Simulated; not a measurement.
# What HF and r²SCAN cost for B2SiHF

B2SiHF (SMILES B#[B-][SiH+]F) has 5 atoms, and is taken here as neutral and with spin multiplicity 1. A run at the r²SCAN-D4/def2-SVP level (65 basis functions) finished in 1.2 s, on 2 threads of an Arm Neoverse V1. Every run below took under ten seconds.

Neighbour distances: Si–F 1.64 Å, B–Si 1.83 Å, B–B 1.41 Å, Si–H 1.47 Å. Single points, run with an electronic-structure code. Each one ran with 2 threads of an Arm Neoverse V1.

| Method | Basis | Energy (hartree) | Wall time | Notes |
| --- | --- | --- | --- | --- |
| r²SCAN-D4 | def2-SVP (65 functions) | −439.08167 | 1.2 s | no search from other starts |
| HF | STO-3G (25 functions) | −432.58806 | 0.14 s |  |

No ratio is drawn from the two times, since the runs differ in settings.

The r²SCAN-D4/def2-SVP run was launched with `dft run input.yaml --threads 2 --pin off --max-ram 4350MiB --events-out events.jsonl --progress --plain --runs-dir runs`.

Times are wall-clock times, each measured once on a host shared with other jobs, which makes it rough. The program was a development build of December 2026, and later builds may differ in speed. Unless noted, its times include a search for a lower state from other starts. Results belong to these settings; their convergence is not shown here.
